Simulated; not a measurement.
# Zr2S3: results and run times by method

The system is a crystal of composition Zr2S3. A run at the r²SCAN level (5 atoms, 10×10×4 k mesh) took 65 s, on 1 thread of an Arm Neoverse V2.

Starting cell: 5 atoms, space group Pmm2, edges of 3.999, 4.057 and 6.995 Å, angles of 90°, 22.70 Å³ per atom. Relaxation of cell and atoms, computed with an electronic-structure code. Settings: plane waves to 420 eV with PAW; a 3×3×2 k mesh; no spin polarisation. PBE took 33 s on 1 thread of an Arm Neoverse V2. Result: relaxed volume 20.61 Å³/atom, no gap.

Another cell: 5 atoms, space group Pmm2, edges of 3.320, 3.357 and 9.510 Å, angles of 90°, 21.20 Å³ per atom. Single point with forces and stress, computed with an electronic-structure code. Settings: plane waves to 500 eV with PAW; a 10×10×4 k mesh; no spin polarisation. r²SCAN took 65 s on 1 thread of an Arm Neoverse V2. Result: no gap, pressure −0.3 GPa, largest force 0.080 eV/Å.

The r²SCAN run was launched with `dft run input.yaml --threads 1 --pin off --max-ram 2560MiB --backend cpu --events-out ev --progress --plain --runs-dir out`.

Each time is the wall time of a single run on a shared host, where other jobs can slow it. The times of the program are those of a development build of December 2026. The 3×3×2 mesh is coarse, and a denser one would cost more. The results hold for the settings shown, and need not be converged.
